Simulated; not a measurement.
# CH5BN2 at 7 levels of theory: results, times and hardware

CH5BN2 has 9 atoms, and is taken here with a charge of +1 and with spin multiplicity 2. A run at the CCSD(T)/def2-SVP level (81 basis functions) took 20 s, on 1 thread of an Arm Neoverse V1. Every run below took under a minute.

Neighbour distances include: C–N 1.35 to 1.43 Å, B–N 1.33 Å, B–C 1.81 Å, N–H 1.02 Å. Single points, run with an electronic-structure code. Settings: def2-SVP (81 functions); unrestricted. Hardware for each run: 1 thread of an Arm Neoverse V1.

| Method | Energy (hartree) | Correlation energy (hartree) | Wall time | Notes |
| --- | --- | --- | --- | --- |
| PBE | −174.80693 | – | 3.3 s |  |
| r²SCAN | −174.92410 | – | 6.6 s |  |
| HF | −173.94429 | – | 1.2 s |  |
| B3LYP | −175.03274 | – | 4.2 s |  |
| ωB97M-V | −174.94736 | – | 14 s |  |
| MP2 | −174.47360 | −0.52931 | 1.3 s | 4 frozen orbitals |
| CCSD(T) | −174.52858 | −0.58429 | 20 s | 4 frozen orbitals |

No ratio to PBE is drawn for the higher levels, because of different settings or searches for a lower state. MP2 gives 91 % of the correlation energy of CCSD(T).

The CCSD(T) run was launched with `dft run input.yaml --threads 1 --pin off --max-ram 3480MiB --events-out events.jsonl --progress --plain --runs-dir runs`.

Times are wall-clock times, each measured once on a shared host, where other jobs can slow it. The program was a development build of December 2026, and later builds may differ in speed. Unless noted, its times include a search for a lower state from other starts. Results belong to these settings; their convergence is not shown here.
